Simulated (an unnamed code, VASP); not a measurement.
# Bi: results and run times by method

The system is a crystal of composition Bi. A relaxation of cell and atoms at the B3LYP level (1 atom, 5×5×5 k mesh) took 34 s in the unnamed code, on 2 threads of an Intel Xeon at 2.7 GHz.

Starting cell: 1 atom, space group Im-3m, edges of 3.432 Å, angles of 109.5°, 31.12 Å³ per atom. Relaxations of cell and atoms, computed with the unnamed code. Settings: no spin polarisation.

| Method | Basis | k mesh | Relaxed volume (Å³/atom) | Gap (eV) | Wall time | Hardware | Notes |
| --- | --- | --- | --- | --- | --- | --- | --- |
| PBE | PAW, 420 eV | 9×9×9 | 31.62 | none | 1.5 s | 2 threads, Intel Xeon at 2.7 GHz |  |
| r²SCAN-D4 | PAW, 500 eV | 9×9×9 | 30.70 | none | 4.3 s | 2 threads, Arm Neoverse V1 |  |
| HF | PAW, 420 eV | 5×5×5 | 31.79 | none | 44 s | 2 threads, Intel Xeon at 2.7 GHz | also fields on a grid |
| B3LYP | PAW, 420 eV | 5×5×5 | 32.19 | none | 34 s | 2 threads, Intel Xeon at 2.7 GHz |  |
| HSE06 | PAW, 420 eV | 5×5×5 | 30.02 | none | 49 s | 2 threads, Intel Xeon at 2.7 GHz |  |
| PBE0 | PAW, 420 eV | 5×5×5 | 29.95 | none | 61 s | 2 threads, Intel Xeon at 2.7 GHz | also fields on a grid |

No ratio to PBE is drawn for the higher levels, since the runs differ in hardware or settings.

The cell is the same as at the start above. Single points, computed with VASP 6.6.1. Settings: plane waves to 520 eV with PAW (Bi_d); a 5×5×5 k mesh; no spin polarisation.

| Method | Gap (eV) | Pressure (GPa) | Notes |
| --- | --- | --- | --- |
| LDA | none | −3.0 | also fields on a grid |
| r²SCAN | none | −0.5 | also fields on a grid |
| HF | none | 3.1 |  |
| HSE06 | none | −1.3 | also fields on a grid |

The cell is the same as above. Single points with forces and stress, computed with the unnamed code. Settings: no spin polarisation.

| Method | Basis | k mesh | Gap (eV) | Pressure (GPa) | Wall time | Hardware |
| --- | --- | --- | --- | --- | --- | --- |
| PBE | all-electron LAPW | 5×5×5 | none | 1.3 | 1.3 s | 1 thread, Arm Neoverse V2 |
| PBE0 | PAW, 420 eV | 6×6×6 | none | −0.6 | 24 s | 1 × NVIDIA H100 + 2 threads, AMD EPYC 7R13 (Zen 3) |

No ratio is drawn from the two times, since the runs differ in hardware and settings.

The B3LYP run was launched with `dft run input.yaml --threads 2 --pin off --max-ram 5632MiB --backend cpu --events-out ev --progress --plain --runs-dir out`.

Each time is the wall time of a single run on a shared host, where other jobs can slow it. Other jobs may have used the GPU too. The times of the unnamed code are those of a development build of December 2026. The results hold for the settings shown, and need not be converged.
